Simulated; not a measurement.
# Timings for W3MoAl: PBE and r²SCAN

The system is a crystal of composition W3MoAl. A run at the r²SCAN level (5 atoms, 12×12×12 k mesh) needed 1.8 min, on 1 thread of an Intel Xeon Platinum 8259CL (Cascade Lake). Every run below took under five minutes.

Cell: 5 atoms, space group R3m, edges of 5.230 Å, angles of 50.7°, 15.81 Å³ per atom. Single points with forces and stress, run with an electronic-structure code. Settings: a 12×12×12 k mesh; no spin polarisation. Hardware for each run: 1 thread of an Intel Xeon Platinum 8259CL (Cascade Lake).
- PBE (plane waves to 420 eV with PAW; also bands on a path, DOS, Bader charges and populations): 4.6 min; no gap, pressure 0.0 GPa, largest force 0.001 eV/Å
- r²SCAN (plane waves to 500 eV with PAW): 1.8 min; no gap, pressure −3.5 GPa, largest force 0.099 eV/Å

No ratio is drawn from the two times, since the runs differ in settings.

The r²SCAN run was launched with `dft run input.yaml --threads 1 --pin off --max-ram 2560MiB --backend cpu --events-out ev --progress --plain --runs-dir out`.

Times are wall-clock times, each measured once on a host shared with other jobs, which makes it rough. The times of the program are those of a development build of December 2026. The results hold for the settings shown, and need not be converged.
